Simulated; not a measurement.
# Timings for B12P13: r²SCAN and HSE06

The system is a supercell of composition B12P13 with a charge of +1 per cell. A run at the HSE06 level (25 atoms, 1×1×1 shifted k mesh) needed 4.3 s, on one NVIDIA H100 GPU and 4 threads of an AMD EPYC 7R13 (Zen 3).

Cell: 25 atoms, edges of 6.393, 6.393 and 9.589 Å, angles of 60°, 11.08 Å³ per atom. Single points with forces, populations and analysis of states, run with an electronic-structure code. Settings: a 1×1×1 shifted k mesh; no spin polarisation; symmetry off.

| Method | Basis | Gap (eV) | Largest force (eV/Å) | Wall time | Hardware |
| --- | --- | --- | --- | --- | --- |
| r²SCAN | PAW, 500 eV | 1.39 | 0.411 | 6.0 s | 4 threads, AMD EPYC 7R13 (Zen 3) |
| HSE06 | PAW, 420 eV | – | 0.526 | 4.3 s | 1 × NVIDIA H100 + 4 threads, AMD EPYC 7R13 (Zen 3) |

No cost ratio is given, since the runs differ in hardware and settings. At one k point in this cell, the results of HSE06 may be off.

The HSE06 run was launched with `dft run in.yaml --threads 4 --pin off --max-ram 42750MiB --runs-dir r --events-out ev --progress --plain --backend cuda --devices 0, --max-vram 37GiB`.

Each time is the wall time of a single run on a shared host, where other jobs can slow it. Other jobs may have used the GPU too. The times of the program are those of a development build of December 2026. Gaps lie between the cell's highest filled and lowest empty level on the k mesh. The 1×1×1 mesh is coarse, and a denser one would cost more. The results hold for the settings shown, and need not be converged.
